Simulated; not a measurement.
# C2H3FSi: results and run times by method

C2H3FSi has 7 atoms, and is taken here with a charge of +1 and with spin multiplicity 2. A run at the CCSD(T)/def2-TZVPP level (177 basis functions) needed 80 s, on 2 threads of an Arm Neoverse V1.

Neighbour distances include: Si–C 1.80 to 1.83 Å, C–F 1.32 Å, C–C 1.32 Å, Si–H 1.48 Å. Single points, run with an electronic-structure code. Settings: unrestricted. Hardware for each run: 2 threads of an Arm Neoverse V1.

| Method | Basis | Energy (hartree) | Correlation energy (hartree) | Wall time | Notes |
| --- | --- | --- | --- | --- | --- |
| PBE-D4 | def2-TZVPP (177 functions) | −466.63698 | – | 17 s |  |
| r²SCAN-D4 | def2-TZVPP (177 functions) | −466.86191 | – | 34 s |  |
| B3LYP-D4 | def2-TZVPP (177 functions) | −466.99951 | – | 12 s |  |
| PBE0-D4 | def2-TZVPP (177 functions) | −466.66134 | – | 13 s |  |
| ωB97M-V | def2-TZVPP (177 functions) | −466.89002 | – | 38 s |  |
| B2PLYP | def2-TZVPP (177 functions) | −466.72239 | – | 26 s | 8 frozen orbitals |
| MP2 | def2-QZVPP (331 functions) | −466.19240 | −0.66824 | 81 s | 8 frozen orbitals |
| CCSD(T) | def2-TZVPP (177 functions) | −466.18972 | −0.68241 | 80 s | 8 frozen orbitals |

No ratio to PBE-D4/def2-TZVPP is drawn for the higher levels, because of different settings or searches for a lower state.

The CCSD(T)/def2-TZVPP run was launched with `dft run in.yaml --threads 2 --pin off --events-out ev --progress --plain --max-ram 4352MiB`.

Each time is the wall time of a single run on a shared host, where other jobs can slow it. The program was a development build of December 2026, and later builds may differ in speed. Unless noted, its times include a search for a lower state from other starts. The results hold for the settings shown, and need not be converged.
